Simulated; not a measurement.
The cost of calculations on CH5AlS

CH5AlS has 8 atoms, and is taken here as neutral and with spin multiplicity 1. A run at the CCSD(T)/def2-TZVPP level (185 basis functions) needed 8.5 s, on 2 threads of an AMD EPYC 9R45 (Zen 5). Every run below took under ten seconds.

Neighbour distances include: Al–S 2.48 Å, C–S 1.86 Å, Al–C 1.96 Å, S–H 1.34 Å. Single points, run with an electronic-structure code. Hardware for each run: 2 threads of an AMD EPYC 9R45 (Zen 5).

Method      Basis                       Energy (hartree)  Correlation energy (hartree)  HOMO–LUMO gap (eV)  Dipole (D)  Wall time  Notes
LDA         def2-TZVPP (185 functions)  −678.92651        –                             4.79                –           0.45 s
revPBE-D4   def2-TZVPP (185 functions)  −681.63502        –                             4.86                –           0.70 s
B97M-V      def2-TZVPP (185 functions)  −681.60381        –                             5.33                –           2.8 s
r²SCAN-D4   def2-TZVPP (185 functions)  −681.67609        –                             5.39                1.80        1.4 s      also forces
HSE06-D4    def2-TZVPP (185 functions)  −681.43752        –                             6.04                –           1.1 s
PBE0-D4     def2-TZVPP (185 functions)  −681.45418        –                             6.81                –           0.95 s
r²SCAN0-D4  def2-TZVPP (185 functions)  −681.66393        –                             7.17                –           1.5 s
B2PLYP      def2-TZVPP (185 functions)  −681.46854        –                             –                   –           1.6 s      11 frozen orbitals
MP2         def2-QZVPP (347 functions)  −680.74372        −0.47688                      –                   –           4.5 s      11 frozen orbitals
RPA@PBE     def2-TZVPP (185 functions)  −681.00396        −0.79648                      –                   –           1.3 s      11 frozen orbitals
CCSD(T)     def2-TZVPP (185 functions)  −680.75457        −0.50811                      –                   –           8.5 s      11 frozen orbitals

With matching settings and hardware, B2PLYP/def2-TZVPP took about 0.57 times as long as B97M-V/def2-TZVPP, RPA@PBE/def2-TZVPP about 0.46 times and CCSD(T)/def2-TZVPP about 3.0 times. A ratio under one can come from fewer iterations or a quieter host. No ratio to B97M-V/def2-TZVPP is drawn for PBE0-D4/def2-TZVPP or MP2/def2-QZVPP, because of different settings or a very short run.

The CCSD(T)/def2-TZVPP run was launched with:
    dft run in.yaml --threads 2 --pin off --events-out ev --progress --plain --max-ram 4352MiB

Times are wall-clock times, each measured once on a shared host, where other jobs can slow it. The times of the program are those of a development build of December 2026. Unless noted, its times include a search for a lower state from other starts. Results belong to these settings; their convergence is not shown here.
